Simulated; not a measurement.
What PBE and r²SCAN cost for Ca2Ru2O7

The system is a periodic cell of composition Ca2Ru2O7. A relaxation of cell and atoms at the r²SCAN level (22 atoms, 4×4×4 k mesh) took 2.7 min, on 8 threads of an Intel Xeon Platinum 8259CL (Cascade Lake), building on an earlier run. Every run below took under five minutes.

Starting cell: 22 atoms, space group Fd-3m, edges of 7.225 Å, angles of 60°, 12.12 Å³ per atom. Relaxation of cell and atoms, run with an electronic-structure code. Further output: populations. Settings: plane waves to 500 eV with PAW; a 4×4×4 k mesh; spin-polarised; started from an earlier run. r²SCAN took 2.7 min on 8 threads of an Intel Xeon Platinum 8259CL (Cascade Lake). Result: relaxed volume 12.05 Å³/atom, no gap, net moment 0.03 μB.

Starting cell: 22 atoms, space group Fd-3m, edges of 7.239 Å, angles of 60°, 12.19 Å³ per atom. Relaxation of cell and atoms, computed with an electronic-structure code. Further output: populations. Settings: plane waves to 420 eV with PAW; a 4×4×4 k mesh; spin-polarised. PBE took 43 s on 8 threads of an Intel Xeon Platinum 8259CL (Cascade Lake). Result: relaxed volume 12.24 Å³/atom, no gap, net moment 1.10 μB.

The r²SCAN run was launched with:
    dft run input.yaml --threads 8 --pin off --max-ram 22528MiB --backend cpu --events-out ev --progress --plain --runs-dir out

Each time is the wall time of a single run on a host shared with other jobs, which makes it rough. The program was a development build of December 2026, and later builds may differ in speed. With spin, its times can include a search for a lower state. Some runs may not have reached the lowest state. Results belong to these settings; their convergence is not shown here.
